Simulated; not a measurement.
# The cost of calculations on C4H5FO2Si

C4H5FO2Si (SMILES Fc1ccc(O[SiH3])o1) has 13 atoms, and is taken here as neutral and with spin multiplicity 1. A run at the r²SCAN-D4/def2-SVP level (141 basis functions) needed 1.9 s, on 4 threads of an Arm Neoverse V1. Every run below took under ten seconds.

Neighbour distances include: Si–O 1.65 Å, C–F 1.33 Å, C–O 1.32 to 1.36 Å, C–C 1.35 to 1.43 Å. Single points, run with an electronic-structure code. Each one ran with 4 threads of an Arm Neoverse V1.
- r²SCAN-D4 (def2-SVP, 141 functions; no search from other starts): 1.9 s; energy −694.57442 hartree
- HF (STO-3G, 49 functions): 0.20 s; energy −683.85398 hartree

No ratio is drawn from the two times, since the runs differ in settings.

The r²SCAN-D4/def2-SVP run was launched with `dft run input.yaml --threads 4 --pin off --max-ram 7830MiB --events-out events.jsonl --progress --plain --runs-dir runs`.

Each time is the wall time of a single run on a shared host, where other jobs can slow it. The program was a development build of December 2026, and later builds may differ in speed. Unless noted, its times include a search for a lower state from other starts. The results hold for the settings shown, and need not be converged.
